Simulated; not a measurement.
# Timings for CH9PSSi2: r²SCAN, CCSD(T) and more

CH9PSSi2 (SMILES CS[SiH2][SiH2]P) has 14 atoms, and is taken here as neutral and with spin multiplicity 1. A run at the CCSD(T)/def2-SVP level (131 basis functions) took 11 s, on 4 threads of an Arm Neoverse V1. Every run below took under a minute.

Neighbour distances include: Si–S 2.15 Å, Si–P 2.27 Å, Si–Si 2.34 Å, C–S 1.82 Å. Single points, run with an electronic-structure code. Hardware for each run: 4 threads of an Arm Neoverse V1.

| Method | Basis | Energy (hartree) | Correlation energy (hartree) | Wall time | Notes |
| --- | --- | --- | --- | --- | --- |
| MP2 | def2-TZVPP (325 functions) | −1360.08938 | −0.76268 | 8.4 s | 21 frozen orbitals |
| CCSD(T) | def2-SVP (131 functions) | −1359.52397 | −0.70684 | 11 s | 21 frozen orbitals |

No ratio is drawn from the two times, since the runs differ in settings.

Another geometry was used too. Neighbour distances include: Si–S 2.15 Å, Si–P 2.24 Å, Si–Si 2.33 Å, C–S 1.82 Å. Single point, computed with an electronic-structure code. Settings: def2-SVP (131 functions); no search from other starts. r²SCAN-D4 took 2.1 s on 4 threads of an Arm Neoverse V1. Result: energy −1361.49149 hartree.

The CCSD(T)/def2-SVP run was launched with `dft run input.yaml --threads 4 --pin off --max-ram 7830MiB --events-out events.jsonl --progress --plain --runs-dir runs`.

Each time is the wall time of a single run on a host shared with other jobs, which makes it rough. The times of the program are those of a development build of December 2026. Unless noted, its times include a search for a lower state from other starts. Results belong to these settings; their convergence is not shown here.
